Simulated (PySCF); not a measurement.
C7H6O2: results and run times by method

C7H6O2 (SMILES O=CC=Cc1ccco1) has 15 atoms, and is taken here as neutral and with spin multiplicity 1. A run at the B2PLYP/def2-SVP level (156 basis functions) took 73 s in PySCF, on 1 thread of an Intel Xeon at 2.7 GHz.

Neighbour distances: C–O 1.21 to 1.36 Å, C–C 1.34 to 1.45 Å, C–H 1.08 to 1.11 Å. Single points, computed with PySCF 2.14.0. Settings: def2-SVP (156 functions). Hardware for each run: 1 thread of an Intel Xeon at 2.7 GHz.

Method     Energy (hartree)  HOMO–LUMO gap (eV)  Dipole (D)  Wall time  Notes
PBE        −419.95650        2.50                4.95        88 s
SVWN5      −416.92524        2.40                5.08        50 s
TPSS       −420.52767        2.76                5.04        2.9 min
r²SCAN     −420.21472        2.93                5.20        2.3 min
B3LYP      −420.45029        4.24                5.03        84 s
CAM-B3LYP  −420.24300        6.79                4.84        2.0 min
PBE0       −419.97265        4.60                5.04        60 s
B2PLYP     −420.02320        –                   –           73 s       9 frozen orbitals

With matching settings and hardware, r²SCAN took about 1.6 times as long as PBE, B3LYP about as long and B2PLYP about 0.83 times. A ratio under one can come from fewer iterations or a quieter host. No ratio to PBE is drawn for PBE0, because of possibly different loads on the hosts.

The B2PLYP run was launched with:
    OMP_NUM_THREADS=1 python input.py

Each time is the wall time of a single run on a host shared with other jobs, which makes it rough. The results hold for the settings shown, and need not be converged.
